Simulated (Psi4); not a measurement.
# C3H2Cl: results and run times by method

C3H2Cl (SMILES [C]#CCCl) has 6 atoms, and is taken here as neutral and with spin multiplicity 2. A run at the B3LYP/aug-cc-pVDZ level (114 basis functions) took 2.4 min in Psi4, on 1 thread of an Intel Xeon Platinum 8488C (Sapphire Rapids).

Neighbour distances: C–Cl 1.79 Å, C–C 1.20 to 1.46 Å, C–H 1.09 Å. Single points, computed with Psi4 1.11. Settings: aug-cc-pVDZ (114 functions); unrestricted. Each run used 1 thread of an Intel Xeon Platinum 8488C (Sapphire Rapids).

| Method | Energy (hartree) | Dipole (D) | Wall time | Notes |
| --- | --- | --- | --- | --- |
| B3LYP | −575.55511 | 1.58 | 2.4 min | also forces |
| CAM-B3LYP | −575.46938 | 3.67 | 96 s |  |

No cost ratio is given, since the runs differ in settings.

The B3LYP run was launched with `psi4 input.in input.out -n 1`.

Each time is the wall time of a single run on a shared host, where other jobs can slow it. Results belong to these settings; their convergence is not shown here.
